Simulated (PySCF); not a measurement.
# Timings for C5H9BO2: KT2 and PBE0

C5H9BO2 has 17 atoms, and is taken here as neutral and with spin multiplicity 1. An NMR calculation at the PBE0/pcSseg-1 level (181 basis functions) needed 26 s in PySCF, on 1 thread of an Intel Xeon 6975P-C (Granite Rapids). Every run below took under a minute.

Neighbour distances include: C–O 1.26 Å, B–O 1.56 to 1.57 Å, C–C 1.39 Å, B–C 1.59 to 1.60 Å. NMR calculations, run with PySCF 2.14.0 (with in-house routines). Settings: pcSseg-1 (181 functions); density fitting. Each one ran with 1 thread of an Intel Xeon 6975P-C (Granite Rapids).

| Method | Mean C shielding (ppm) | Mean H shielding (ppm) | HOMO–LUMO gap (eV) | Wall time | Notes |
| --- | --- | --- | --- | --- | --- |
| KT2 | 92.8 | 28.93 | 2.78 | 27 s |  |
| PBE0 | 86.8 | 28.92 | 4.77 | 26 s | also field gradients, a triplet excitation and fields on a grid |

No ratio is drawn from the two times, since the runs differ in settings.

Each time is the wall time of a single run on a host shared with other jobs, which makes it rough. Results belong to these settings; their convergence is not shown here.
